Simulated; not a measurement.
# SiH3Se3Cl: results and run times by method

SiH3Se3Cl (SMILES Cl[Se][Se][SiH2][SeH]) has 8 atoms, and is taken here as neutral and with spin multiplicity 1. A run at the r²SCAN-D4/def2-SVP level (147 basis functions) took 3.3 s, on 2 threads of an Arm Neoverse V2. Every run below took under ten seconds.

Neighbour distances include: Se–Se 2.28 Å, Se–Cl 2.15 Å, Si–Se 2.27 to 2.33 Å, Se–H 1.44 Å. Single points, run with an electronic-structure code. Hardware for each run: 2 threads of an Arm Neoverse V2.
- r²SCAN-D4 (def2-SVP, 147 functions; no search from other starts): 3.3 s; energy −7955.03948 hartree, HOMO–LUMO gap 3.02 eV
- HF (STO-3G, 75 functions): 0.64 s; energy −7862.69248 hartree

No cost ratio is given, since the runs differ in settings.

The r²SCAN-D4/def2-SVP run was launched with `dft run input.yaml --threads 2 --pin off --max-ram 6090MiB --events-out events.jsonl --progress --plain --runs-dir runs`.

Each time is the wall time of a single run on a shared host, where other jobs can slow it. The times of the program are those of a development build of December 2026. Unless noted, its times include a search for a lower state from other starts. The results hold for the settings shown, and need not be converged.
